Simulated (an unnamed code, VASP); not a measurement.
# HfMoSb4 at 2 levels of theory: results, times and hardware

The system is a crystal of composition HfMoSb4. A relaxation of cell and atoms at the r²SCAN+rVV10 level (6 atoms, 6×6×6 k mesh) needed 53 min in VASP, with 1 MPI rank on an Intel Xeon.

Starting cell: 6 atoms, space group P-6m2, edges of 5.850, 5.850 and 4.963 Å, angles of 90°, 90° and 120°, 24.52 Å³ per atom. Relaxation of cell and atoms, run with VASP 6.6.1. Settings: plane waves to 550 eV with PAW (Hf_pv, Mo_sv, Sb); a 6×6×6 k mesh; no spin polarisation. r²SCAN+rVV10 took 53 min with 1 MPI rank on an Intel Xeon. Result: relaxed volume 24.86 Å³/atom, no gap.

The time of r²SCAN+rVV10 includes a first relaxation with PBE, which took 9.7 min.

Starting cell: 6 atoms, space group P1, edges of 5.819, 5.799 and 4.937 Å, angles of 91.1°, 89.1° and 120°, 24.03 Å³ per atom. Relaxation of cell and atoms, computed with the unnamed code. Settings: plane waves to 420 eV with PAW; a 6×6×6 k mesh; no spin polarisation; PBEsol. Result: relaxed volume 22.73 Å³/atom, no gap.

Each step of the r²SCAN+rVV10 run was launched with `mpirun -np 1 vasp_std > vasp.out`.

Each time is the wall time of a single run on a host shared with other jobs, which makes it rough. Results belong to these settings; their convergence is not shown here.
